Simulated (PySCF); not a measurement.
# C8H11NO: results and run times by method

C8H11NO (SMILES C=CCC#CC(=O)NCC) has 21 atoms, and is taken here as neutral and with spin multiplicity 1. A run at the PBE0/def2-SVP level (195 basis functions) needed 15 s in PySCF, on 1 thread of an Arm Neoverse V1.

Neighbour distances include: C–O 1.21 Å, C–N 1.36 to 1.44 Å, C–C 1.20 to 1.53 Å, N–H 1.01 Å. NMR calculation, run with PySCF 2.14.0 (with in-house routines). Settings: 6-31G* (162 functions); density fitting. ωB97X-D took 32 s on 1 thread of an Arm Neoverse V1. Result: mean C shielding 120.8 ppm, mean H shielding 29.09 ppm, HOMO–LUMO gap 10.54 eV.

The geometry is the same as above. Single point, computed with PySCF 2.14.0 (with in-house routines). Settings: def2-SVP (195 functions); density fitting. PBE0 took 15 s on 1 thread of an Arm Neoverse V1. Result: energy −440.53486 hartree, HOMO–LUMO gap 6.84 eV, dipole 3.81 D.

Each time is the wall time of a single run on a host shared with other jobs, which makes it rough. The results hold for the settings shown, and need not be converged.
